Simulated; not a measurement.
# Timings for PNH: PBE, CCSDTQ and more

PNH has 3 atoms, and is taken here with a charge of +1 and with spin multiplicity 3, which need not be its ground state. A run at the CCSDTQ/cc-pVDZ level (37 basis functions) took 48 s, on one NVIDIA H100 GPU and 2 threads of an AMD EPYC 7R13 (Zen 3).

Neighbour distances: P–N 1.80 Å, P–H 1.43 Å. Single points, run with an electronic-structure code. Settings: cc-pVDZ (37 functions).

| Method | Energy (hartree) | Correlation energy (hartree) | Wall time | Hardware | Notes |
| --- | --- | --- | --- | --- | --- |
| LDA | −394.45295 | – | 1.4 s | 1 thread, AMD EPYC 7R13 (Zen 3) | unrestricted |
| PBE | −395.97041 | – | 2.7 s | 1 thread, AMD EPYC 7R13 (Zen 3) | unrestricted |
| r²SCAN | −396.13193 | – | 8.5 s | 1 thread, AMD EPYC 7R13 (Zen 3) | unrestricted |
| HF | −395.34227 | – | 1.0 s | 1 thread, AMD EPYC 7R13 (Zen 3) | unrestricted |
| B3LYP | −396.21035 | – | 1.8 s | 1 thread, AMD EPYC 7R13 (Zen 3) | unrestricted |
| PBE0 | −395.99594 | – | 1.9 s | 1 thread, AMD EPYC 7R13 (Zen 3) | unrestricted |
| ωB97M-V | −396.15532 | – | 6.0 s | 1 thread, AMD EPYC 7R13 (Zen 3) | unrestricted |
| B2PLYP | −396.01076 | – | 4.2 s | 1 thread, AMD EPYC 7R13 (Zen 3) | 6 frozen orbitals; unrestricted |
| RPA@PBE | −395.69624 | −0.39611 | 4.2 s | 1 thread, AMD EPYC 7R13 (Zen 3) | 6 frozen orbitals; unrestricted |
| CCSD(T) | −395.57578 | −0.24623 | 3.8 s | 1 thread, AMD EPYC 7R13 (Zen 3) | 6 frozen orbitals; restricted open-shell |
| CCSDT(Q) | −395.57818 | −0.24863 | 15 s | 1 thread, AMD EPYC 7R13 (Zen 3) | 6 frozen orbitals; restricted open-shell |
| CCSDTQ | −395.57823 | −0.24868 | 48 s | 1 × NVIDIA H100 + 2 threads, AMD EPYC 7R13 (Zen 3) | 6 frozen orbitals; restricted open-shell |

No ratio to PBE is drawn for the higher levels, because of different hardware or settings or searches for a lower state. ⟨S²⟩ of the unrestricted determinant reaches 2.86, against 2.00 for a pure spin state. CCSDTQ lies 2.45 millihartree below CCSD(T).

The CCSDTQ run was launched with `dft run in.yaml --threads 2 --pin off --events-out ev --progress --plain --max-ram 24576MiB --backend cuda --devices 0, --max-vram 18GiB`.

Each time is the wall time of a single run on a shared host, where other jobs can slow it. Other jobs may have used the GPU too. The times of the program are those of a development build of December 2026. Unless noted, its times include a search for a lower state from other starts. The results hold for the settings shown, and need not be converged.
